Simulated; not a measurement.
# Timings for GeNO: r²SCAN, CCSD(T) and more

GeNO (SMILES [O-][N+]#[Ge-]) has 3 atoms, and is taken here with a charge of −1 and with spin multiplicity 1. A run at the CCSD(T)/def2-TZVPPD level (131 basis functions) finished in 56 s, on 1 thread of an Arm Neoverse N1.

Neighbour distances: Ge–N 1.70 Å, N–O 1.23 Å. Single points, computed with an electronic-structure code. Each run used 1 thread of an Arm Neoverse N1.
- PBE0 (def2-TZVPD, 131 functions; also forces): 6.0 s; energy −2206.60245 hartree, HOMO–LUMO gap 4.25 eV
- CCSD(T) (def2-TZVPPD, 131 functions; 11 frozen orbitals): 56 s; energy −2205.38283 hartree, correlation energy −0.75331 hartree

No cost ratio is given, since the runs differ in settings. The highest filled level lies above zero in at least one run, where the extra charge is then held only by the finite basis.

Another geometry was used too. Neighbour distances: Ge–N 1.62 Å, N–O 1.31 Å. Single point, computed with an electronic-structure code. Settings: def2-SVPD (81 functions); no search from other starts. r²SCAN-D4 took 3.3 s on 1 thread of an Arm Neoverse N1. Result: energy −2206.52885 hartree.

The CCSD(T)/def2-TZVPPD run was launched with `dft run input.yaml --threads 1 --pin off --max-ram 2610MiB --events-out events.jsonl --progress --plain --runs-dir runs`.

Times are wall-clock times, each measured once on a host shared with other jobs, which makes it rough. The times of the program are those of a development build of December 2026. Unless noted, its times include a search for a lower state from other starts. Results belong to these settings; their convergence is not shown here.
